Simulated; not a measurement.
# The cost of calculations on Li2Cl2

Li2Cl2 has 4 atoms, and is taken here with a charge of +1 and with spin multiplicity 2. A run at the CCSD(T)/def2-TZVPP level (122 basis functions) took 16 s, on 4 threads of an Arm Neoverse V1, building on an earlier run. Every run below took under a minute.

Neighbour distances: Li–Cl 2.19 Å, Li–Li 2.56 Å. Single points, run with an electronic-structure code. Settings: unrestricted. Each one ran with 4 threads of an Arm Neoverse V1.

| Method | Basis | Energy (hartree) | Correlation energy (hartree) | Wall time | Notes |
| --- | --- | --- | --- | --- | --- |
| PBE-D4 | def2-TZVP (102 functions) | −934.90595 | – | 1.1 s | no search from other starts; started from an earlier run |
| r²SCAN-D4 | def2-TZVP (102 functions) | −935.25380 | – | 2.7 s | no search from other starts; started from an earlier run |
| PBE0-D4 | def2-TZVP (102 functions) | −934.97595 | – | 2.9 s |  |
| CCSD(T) | def2-TZVPP (122 functions) | −934.29093 | −0.49282 | 16 s | 10 frozen orbitals; no search from other starts; started from an earlier run |

No ratio to PBE-D4/def2-TZVP is drawn for r²SCAN-D4/def2-TZVP, PBE0-D4/def2-TZVP or CCSD(T)/def2-TZVPP, because of different settings or a start from an earlier run. The T1 diagnostic reaches 0.048, so coupled cluster is less dependable here than usual.

The CCSD(T)/def2-TZVPP run was launched with `dft run in.yaml --threads 4 --pin off --events-out ev --progress --plain --max-ram 3916MiB`.

Times are wall-clock times, each measured once on a host shared with other jobs, which makes it rough. The times of the program are those of a development build of December 2026. Unless noted, its times include a search for a lower state from other starts. The results hold for the settings shown, and need not be converged.
